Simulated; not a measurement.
# What PBE and CCSD(T) cost for N2HCl

N2HCl (SMILES Cl.N#N) has 4 atoms, and is taken here as neutral and with spin multiplicity 1. A run at the CCSD(T)/def2-TZVPPD level (142 basis functions) finished in 7.5 s, on 2 threads of an Arm Neoverse V1.

Neighbour distances: N–N 1.09 Å, Cl–H 1.28 Å. No bond of normal length joins HCl and N2, which come within 2.33 Å. Single points, computed with an electronic-structure code. Each run used 2 threads of an Arm Neoverse V1.

| Method | Basis | Energy (hartree) | Correlation energy (hartree) | HOMO–LUMO gap (eV) | Wall time | Notes |
| --- | --- | --- | --- | --- | --- | --- |
| PBE-D4 | def2-TZVPPD (142 functions) | −570.08459 | – | – | 1.0 s |  |
| revPBE-D4 | def2-TZVPPD (142 functions) | −570.29028 | – | – | 0.95 s |  |
| B97M-V | def2-TZVPPD (142 functions) | −570.25597 | – | – | 4.1 s |  |
| r²SCAN-D4 | def2-TZVPPD (142 functions) | −570.30138 | – | – | 2.4 s |  |
| HF | STO-3G (20 functions) | −562.63100 | – | – | 0.10 s |  |
| B3LYP-D4 | def2-TZVPPD (142 functions) | −570.41464 | – | – | 1.5 s |  |
| PBE0-D4 | def2-TZVPPD (142 functions) | −570.11632 | – | 8.35 | 1.3 s |  |
| ωB97M-V | def2-TZVPPD (142 functions) | −570.34616 | – | – | 4.3 s |  |
| B2PLYP | def2-TZVPPD (142 functions) | −570.19480 | – | – | 2.2 s | 7 frozen orbitals |
| MP2 | def2-QZVPPD (238 functions) | −569.72879 | −0.62228 | – | 5.5 s | 7 frozen orbitals |
| CCSD(T) | def2-TZVPPD (142 functions) | −569.71480 | −0.62485 | – | 7.5 s | 7 frozen orbitals |

On like hardware and at like settings, ωB97M-V/def2-TZVPPD took about 4.3 times as long as PBE-D4/def2-TZVPPD, B2PLYP/def2-TZVPPD about 2.2 times and CCSD(T)/def2-TZVPPD about 7.5 times. No ratio to PBE-D4/def2-TZVPPD is drawn for MP2/def2-QZVPPD, since the runs differ in settings.

The CCSD(T)/def2-TZVPPD run was launched with `dft run in.yaml --threads 2 --pin off --events-out ev --progress --plain --max-ram 5222MiB`.

Each time is the wall time of a single run on a shared host, where other jobs can slow it. The times of the program are those of a development build of December 2026. Unless noted, its times include a search for a lower state from other starts. Results belong to these settings; their convergence is not shown here.
